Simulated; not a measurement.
# OsSi at 5 levels of theory: results, times and hardware

The system is a crystal of composition OsSi. A run at the HSE06 level (8 atoms, 4×4×4 k mesh) finished in 94 s, on 4 threads of an Arm Neoverse V1.

Cell: 8 atoms, space group P2_13, edges of 4.758 Å, angles of 90°, 13.46 Å³ per atom. Single points with forces, stress and bands on a path, run with an electronic-structure code. Settings: no spin polarisation.

| Method | Basis | k mesh | Gap (eV) | Pressure (GPa) | Largest force (eV/Å) | Wall time | Hardware | Notes |
| --- | --- | --- | --- | --- | --- | --- | --- | --- |
| PBE | PAW, 420 eV | 6×6×6 | 0.56 | 5.4 | 0.144 | 8.4 s | 4 threads, Arm Neoverse V1 | also fields on a grid |
| r²SCAN | PAW, 500 eV | 6×6×6 | 0.66 | 0.0 | 0.000 | 8.5 s | 4 threads, Arm Neoverse V1 |  |
| HSE06 | PAW, 420 eV | 4×4×4 | 1.22 | −3.3 | 0.111 | 94 s | 4 threads, Arm Neoverse V1 |  |
| HSE06 | PAW, 420 eV | 4×4×4 | 1.22 | −3.3 | 0.111 | 85 s | 1 × NVIDIA H100 + 2 threads, AMD EPYC 7R13 (Zen 3) |  |
| PBE0 | PAW, 420 eV | 4×4×4 | 1.91 | −3.3 | 0.096 | 99 s | 4 threads, Arm Neoverse V1 |  |

No ratio to PBE is drawn for the higher levels, since the runs differ in hardware or settings.

Starting cell: 8 atoms, space group P2_13, edges of 4.789 Å, angles of 90°, 13.73 Å³ per atom. Relaxations of cell and atoms, computed with an electronic-structure code. Settings: a 6×6×6 k mesh; no spin polarisation. Each one ran with 2 threads of an AMD EPYC 7R13 (Zen 3).

| Method | Basis | Relaxed volume (Å³/atom) | Gap (eV) | Wall time |
| --- | --- | --- | --- | --- |
| PBEsol | PAW, 420 eV | 13.33 | 0.54 | 19 s |
| r²SCAN | PAW, 500 eV | 13.46 | 0.66 | 38 s |

No cost ratio is given, since the runs differ in settings.

The HSE06 (CPU) run was launched with `dft run input.yaml --threads 4 --pin off --max-ram 5529MiB --backend cpu --events-out ev --progress --plain --runs-dir out`.

Times are wall-clock times, each measured once on a shared host, where other jobs can slow it. Other jobs may have used the GPU too. The program was a development build of December 2026, and later builds may differ in speed. Gaps are read on the k mesh, which can miss the band edges. The results hold for the settings shown, and need not be converged.
